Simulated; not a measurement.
# NaScSe2: results and run times by method

The system is a crystal of composition NaScSe2. A run at the r²SCAN level (8 atoms, 8×8×8 k mesh) took 65 s, on 1 thread of an Intel Xeon Platinum 8488C (Sapphire Rapids).

Cell: 8 atoms, space group I4_1/amd, edges of 7.034 Å, angles of 132.9°, 132.9° and 68.8°, 22.90 Å³ per atom. Single points with forces and stress, computed with an electronic-structure code. Settings: an 8×8×8 k mesh; no spin polarisation. Hardware for each run: 1 thread of an Intel Xeon Platinum 8488C (Sapphire Rapids).

| Method | Basis | Gap (eV) | Pressure (GPa) | Largest force (eV/Å) | Wall time | Notes |
| --- | --- | --- | --- | --- | --- | --- |
| PBE | PAW, 420 eV | 1.15 | 0.0 | 0.001 | 3.5 min | also bands on a path, DOS, Bader charges, populations and fields on a grid |
| r²SCAN | PAW, 500 eV | 1.51 | −1.0 | 0.007 | 65 s |  |

No ratio is drawn from the two times, since the runs differ in settings.

Starting cell: 8 atoms, space group I4_1/amd, edges of 6.919 Å, angles of 132.8°, 132.8° and 69°, 21.87 Å³ per atom. Relaxation of cell and atoms, computed with an electronic-structure code. Settings: plane waves to 500 eV with PAW; a 6×6×6 k mesh; no spin polarisation. r²SCAN+rVV10 took 73 s on 4 threads of an Arm Neoverse V1. Result: relaxed volume 22.10 Å³/atom, gap 1.41 eV.

The r²SCAN run was launched with `dft run input.yaml --threads 1 --pin off --max-ram 2560MiB --backend cpu --events-out ev --progress --plain --runs-dir out`.

Each time is the wall time of a single run on a shared host, where other jobs can slow it. The program was a development build of December 2026, and later builds may differ in speed. Gaps are read on the k mesh, which can miss the band edges. The results hold for the settings shown, and need not be converged.
